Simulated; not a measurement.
# The cost of calculations on Be4TeSe3

The system is a crystal of composition Be4TeSe3. A run at the r²SCAN level (16 atoms, 4×4×4 k mesh) needed 83 s, on 1 thread of an Intel Xeon Platinum 8488C (Sapphire Rapids).

Cell: 16 atoms, space group Pmn2_1, edges of 7.476, 6.471 and 6.162 Å, angles of 90°, 18.63 Å³ per atom. Single points with forces and stress, run with an electronic-structure code. Settings: a 4×4×4 k mesh; no spin polarisation. Each one ran with 1 thread of an Intel Xeon Platinum 8488C (Sapphire Rapids).

| Method | Basis | Gap (eV) | Pressure (GPa) | Largest force (eV/Å) | Wall time | Notes |
| --- | --- | --- | --- | --- | --- | --- |
| PBE | PAW, 420 eV | 2.90 | 0.0 | 0.001 | 7.6 min | also bands on a path, DOS, populations and fields on a grid |
| r²SCAN | PAW, 500 eV | 3.34 | −0.5 | 0.015 | 83 s |  |

No ratio is drawn from the two times, since the runs differ in settings.

The r²SCAN run was launched with `dft run input.yaml --threads 1 --pin off --max-ram 2560MiB --backend cpu --events-out ev --progress --plain --runs-dir out`.

Times are wall-clock times, each measured once on a host shared with other jobs, which makes it rough. The times of the program are those of a development build of December 2026. Gaps are read on the k mesh, which can miss the band edges. Results belong to these settings; their convergence is not shown here.
